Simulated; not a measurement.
The cost of calculations on C7H20SiTi

C7H20SiTi has 29 atoms, and is taken here as neutral and with spin multiplicity 1. A run at the RPA@PBE/def2-SVP level (247 basis functions) needed 16 s, on 4 threads of an Arm Neoverse V2, building on an earlier run. Every run below took under a minute.

Neighbour distances: Ti–C 2.05 to 2.07 Å, Si–C 1.89 to 1.90 Å, C–H 1.11 to 1.12 Å. Single points, computed with an electronic-structure code. Settings: no search from other starts. Each run used 4 threads of an Arm Neoverse V2.

Method     Basis                      Energy (hartree)  Correlation energy (hartree)  HOMO–LUMO gap (eV)  Wall time  Notes
PBE-D4     def2-SVP (247 functions)   −1416.60299       –                             3.32                5.5 s      started from an earlier run
r²SCAN-D4  def2-TZVP (419 functions)  −1417.65593       –                             3.81                19 s       started from an earlier run
HF         6-31G (143 functions)      −1413.81338       –                             12.65               2.7 s
B3LYP-D4   6-31G (143 functions)      −1417.68226       –                             5.44                5.5 s
PBE0-D4    def2-SVP (247 functions)   −1416.70159       –                             5.89                11 s       started from an earlier run
MP2        def2-SVP (247 functions)   −1415.07535       −1.44406                      –                   8.5 s      17 frozen orbitals; started from an earlier run
RPA@PBE    def2-SVP (247 functions)   −1415.96219       −2.43175                      –                   16 s       17 frozen orbitals; started from an earlier run

On like hardware and at like settings, B3LYP-D4/6-31G took about 2.0 times as long as HF/6-31G. No ratio to HF/6-31G is drawn for PBE0-D4/def2-SVP, MP2/def2-SVP or RPA@PBE/def2-SVP, since the runs differ in settings.

The RPA@PBE/def2-SVP run was launched with:
    dft run in.yaml --threads 4 --pin off --events-out ev --progress --plain --max-ram 6963MiB

Each time is the wall time of a single run on a shared host, where other jobs can slow it. The program was a development build of December 2026, and later builds may differ in speed. The results hold for the settings shown, and need not be converged.
